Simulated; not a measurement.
# What PBE and r²SCAN cost for La3RuN4

The system is a crystal of composition La3RuN4. A run at the r²SCAN level (8 atoms, 8×8×4 k mesh) took 26 s, on 1 thread of an AMD EPYC 9R45 (Zen 5).

Cell: 8 atoms, space group P4mm, edges of 4.066, 4.066 and 10.551 Å, angles of 90°, 21.81 Å³ per atom. Single points with forces and stress, computed with an electronic-structure code. Settings: an 8×8×4 k mesh; no spin polarisation. Each one ran with 1 thread of an AMD EPYC 9R45 (Zen 5).
- PBE (plane waves to 420 eV with PAW; also bands on a path, DOS, Bader charges, populations and fields on a grid): 1.9 min; no gap, pressure 0.0 GPa, largest force 0.003 eV/Å
- r²SCAN (plane waves to 500 eV with PAW): 26 s; no gap, pressure −0.8 GPa, largest force 0.125 eV/Å

No ratio is drawn from the two times, since the runs differ in settings.

The r²SCAN run was launched with `dft run input.yaml --threads 1 --pin off --max-ram 2560MiB --backend cpu --events-out ev --progress --plain --runs-dir out`.

Each time is the wall time of a single run on a shared host, where other jobs can slow it. The times of the program are those of a development build of December 2026. Results belong to these settings; their convergence is not shown here.
